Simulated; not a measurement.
Li7Al2: results and run times by method

Li7Al2 has 9 atoms, and is taken here with a charge of −1 and with spin multiplicity 1. A run at the CCSD(T)/def2-TZVPD level (205 basis functions) needed 85 s, on 4 threads of an Arm Neoverse V2, building on an earlier run. Every run below took under five minutes.

Neighbour distances: Al–Al 2.48 Å, Li–Al 2.62 to 3.07 Å, Li–Li 2.89 to 3.19 Å. Single points, computed with an electronic-structure code. Settings: def2-TZVPD (205 functions); no search from other starts; started from an earlier run. Each run used 4 threads of an Arm Neoverse V2.

Method     Energy (hartree)  Correlation energy (hartree)  HOMO–LUMO gap (eV)  Wall time  Notes
PBE-D4     −537.15140        –                             0.37                3.6 s      also forces
r²SCAN-D4  −537.47109        –                             0.47                8.0 s
HF         −535.96612        –                             3.48                2.2 s
PBE0-D4    −537.21296        –                             1.28                6.0 s
PBE-QIDH   −537.03968        –                             –                   9.5 s      10 frozen orbitals
CCSD(T)    −536.55627        −0.59014                      –                   85 s       10 frozen orbitals

No ratio to PBE-D4 is drawn for the higher levels, since the runs differ in settings. The highest filled level lies above zero in at least one run, where the extra charge is then held only by the finite basis.

The CCSD(T) run was launched with:
    dft run in.yaml --threads 4 --pin off --events-out ev --progress --plain --max-ram 3916MiB

Each time is the wall time of a single run on a host shared with other jobs, which makes it rough. The times of the program are those of a development build of December 2026. The results hold for the settings shown, and need not be converged.
